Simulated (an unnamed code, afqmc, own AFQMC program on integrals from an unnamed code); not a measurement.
How long does CCSD(T) take for CH2N?

CH2N has 4 atoms, and is taken here with a charge of +1 and with spin multiplicity 1. A run at the CCSD(T)/def2-QZVPP level (174 basis functions) took 17 s in the unnamed code, on 1 thread of an Arm Neoverse N1.

Neighbour distances: C–N 1.29 Å, N–H 1.02 Å. Single points, run with the unnamed code.

Method    Basis                       Energy (hartree)  Correlation energy (hartree)  Wall time  Hardware                                           Notes
BLYP      def2-QZVPP (174 functions)  −93.64293         –                             5.5 s      1 thread, Arm Neoverse N1                          unrestricted
PBE       def2-QZVPP (174 functions)  −93.54517         –                             4.7 s      1 thread, Arm Neoverse N1                          unrestricted
B97M-V    def2-QZVPP (174 functions)  −93.65613         –                             28 s       1 thread, Arm Neoverse N1                          unrestricted
r²SCAN    def2-QZVPP (174 functions)  −93.60335         –                             19 s       1 thread, Arm Neoverse N1                          unrestricted
HF        def2-QZVPP (174 functions)  −93.13318         –                             8.0 s      1 thread, Arm Neoverse N1                          unrestricted
B3LYP     def2-QZVPP (174 functions)  −93.66586         –                             11 s       1 thread, Arm Neoverse N1                          unrestricted
PBE0      def2-QZVPP (174 functions)  −93.54721         –                             10 s       1 thread, Arm Neoverse N1                          unrestricted
ωB97M-V   def2-QZVPP (174 functions)  −93.63412         –                             13 s       1 thread, Arm Neoverse N1                          unrestricted
B2PLYP    def2-QZVPP (174 functions)  −93.59467         –                             19 s       1 thread, Arm Neoverse N1                          2 frozen orbitals; unrestricted
MP2       def2-mTZVP (44 functions)   −93.37084         −0.25403                      0.60 s     1 thread, Arm Neoverse V1                          2 frozen orbitals; unrestricted; also forces
RPA@PBE   cc-pVDZ (38 functions)      −93.51650         −0.43249                      1.2 s      1 thread, Arm Neoverse V1                          2 frozen orbitals; unrestricted
CCSD(T)   def2-QZVPP (174 functions)  −93.49783         −0.36594                      17 s       1 thread, Arm Neoverse N1                          2 frozen orbitals
CCSDT(Q)  cc-pVDZ (38 functions)      −93.39490         −0.29383                      3.4 s      1 thread, Arm Neoverse V1                          2 frozen orbitals
CCSDTQ    cc-pVDZ (38 functions)      −93.39486         −0.29379                      5.5 s      1 × NVIDIA H100 + 1 thread, AMD EPYC 7R13 (Zen 3)  2 frozen orbitals

No ratio to PBE/def2-QZVPP is drawn for the higher levels, because of different hardware or settings or searches for a lower state. ⟨S²⟩ of the unrestricted determinant reaches 0.20, against 0.00 for a pure spin state.

The geometry is the same as above. Single point, computed with afqmc (an in-house AFQMC program). Settings: cc-pVDZ (38 functions); unrestricted; 10 correlated electrons; integrals made beforehand. AFQMC/HF (phaseless, with the HF trial state; statistical error 0.91 millihartree) result: energy −93.39792 hartree.

The CCSD(T)/def2-QZVPP run was launched with:
    dft run in.yaml --threads 1 --pin off --events-out ev --progress --plain --max-ram 2393MiB

Each time is the wall time of a single run on a host shared with other jobs, which makes it rough. Other jobs may have used the GPU too. The unnamed code was a development build of December 2026, and later builds may differ in speed. Unless noted, its times include a search for a lower state from other starts. The results hold for the settings shown, and need not be converged.
